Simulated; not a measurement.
Timings for CsLiCl2: PBEsol and r²SCAN

The system is a crystal of composition CsLiCl2. A relaxation of cell and atoms at the r²SCAN+rVV10 level (8 atoms, 6×6×6 k mesh) needed 66 s, on 2 threads of an AMD EPYC 7R13 (Zen 3).

Starting cell: 8 atoms, space group I4_1/amd, edges of 7.333 Å, angles of 126.5°, 126.5° and 79°, 30.78 Å³ per atom. Relaxation of cell and atoms, run with an electronic-structure code. Settings: plane waves to 500 eV with PAW; a 6×6×6 k mesh; no spin polarisation. r²SCAN+rVV10 took 66 s on 2 threads of an AMD EPYC 7R13 (Zen 3). Result: relaxed volume 31.12 Å³/atom, gap 5.39 eV.

Starting cell: 16 atoms, space group P1, edges of 14.692, 7.221 and 7.312 Å, angles of 126.1°, 126.7° and 79.1°, 30.43 Å³ per atom. Relaxation of cell and atoms, computed with an electronic-structure code. Settings: plane waves to 420 eV with PAW; a 4×4×4 k mesh; no spin polarisation. PBEsol took 2.3 min on one NVIDIA H100 GPU and 2 threads of an AMD EPYC 7R13 (Zen 3). Result: relaxed volume 30.40 Å³/atom, gap 4.97 eV.

The r²SCAN+rVV10 run was launched with:
    dft run input.yaml --threads 2 --pin off --max-ram 20275MiB --backend cpu --events-out ev --progress --plain --runs-dir out

Times are wall-clock times, each measured once on a host shared with other jobs, which makes it rough. Other jobs may have used the GPU too. The program was a development build of December 2026, and later builds may differ in speed. Gaps are read on the k mesh, which can miss the band edges. Results belong to these settings; their convergence is not shown here.
